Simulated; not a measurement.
# What PBE and r²SCAN cost for ScTi2O2

The system is a crystal of composition ScTi2O2. A run at the r²SCAN level (10 atoms, 12×12×2 k mesh) took 13 s, on 1 thread of an AMD EPYC 9R45 (Zen 5). Every run below took under a minute.

Cell: 10 atoms, space group P6_3/mmc, edges of 3.025, 3.025 and 15.033 Å, angles of 90°, 90° and 120°, 11.91 Å³ per atom. Single points with forces and stress, computed with an electronic-structure code. Settings: a 12×12×2 k mesh; no spin polarisation. Each run used 1 thread of an AMD EPYC 9R45 (Zen 5).

| Method | Basis | Gap (eV) | Pressure (GPa) | Largest force (eV/Å) | Wall time |
| --- | --- | --- | --- | --- | --- |
| PBE | PAW, 420 eV | none | 0.1 | 0.012 | 6.4 s |
| r²SCAN | PAW, 500 eV | none | −3.0 | 0.025 | 13 s |

No cost ratio is given, since the runs differ in settings.

The r²SCAN run was launched with `dft run input.yaml --threads 1 --pin off --max-ram 2560MiB --backend cpu --events-out ev --progress --plain --runs-dir out`.

Times are wall-clock times, each measured once on a shared host, where other jobs can slow it. The program was a development build of December 2026, and later builds may differ in speed. The results hold for the settings shown, and need not be converged.
